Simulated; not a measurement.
# What PBE and CCSD(T) cost for CCl2Si

CCl2Si has 4 atoms, and is taken here as neutral and with spin multiplicity 1. A run at the CCSD(T)/def2-SVP level (68 basis functions) finished in 2.0 s, on 1 thread of an Arm Neoverse V2.

Neighbour distances: Si–Cl 2.04 Å, Si–C 1.79 Å. Single points, run with an electronic-structure code. Settings: def2-SVP (68 functions). Hardware for each run: 1 thread of an Arm Neoverse V2.

| Method | Energy (hartree) | Correlation energy (hartree) | Wall time | Notes |
| --- | --- | --- | --- | --- |
| PBE | −1246.88144 | – | 2.7 s |  |
| SVWN5 | −1242.97987 | – | 1.4 s |  |
| r²SCAN | −1247.34498 | – | 6.9 s |  |
| HF | −1245.25865 | – | 0.79 s |  |
| B3LYP | −1247.49582 | – | 2.0 s |  |
| PBE0-D4 | −1246.98227 | – | 1.9 s |  |
| ωB97M-V | −1247.38585 | – | 11 s |  |
| B2PLYP | −1246.99028 | – | 3.6 s | 16 frozen orbitals |
| MP2 | −1245.70442 | −0.44577 | 1.5 s | 16 frozen orbitals |
| RPA@PBE | −1245.98262 | −0.76956 | 7.2 s | 16 frozen orbitals |
| CCSD(T) | −1245.77018 | −0.51153 | 2.0 s | 16 frozen orbitals |

No ratio to PBE is drawn for the higher levels, because of different settings or searches for a lower state. MP2 gives 87 % of the correlation energy of CCSD(T).

The CCSD(T) run was launched with `dft run run.yaml --threads 1 --pin off --max-ram 3480MiB --events-out events.jsonl --progress --plain --runs-dir runs`.

Times are wall-clock times, each measured once on a shared host, where other jobs can slow it. The program was a development build of December 2026, and later builds may differ in speed. Unless noted, its times include a search for a lower state from other starts. The results hold for the settings shown, and need not be converged.
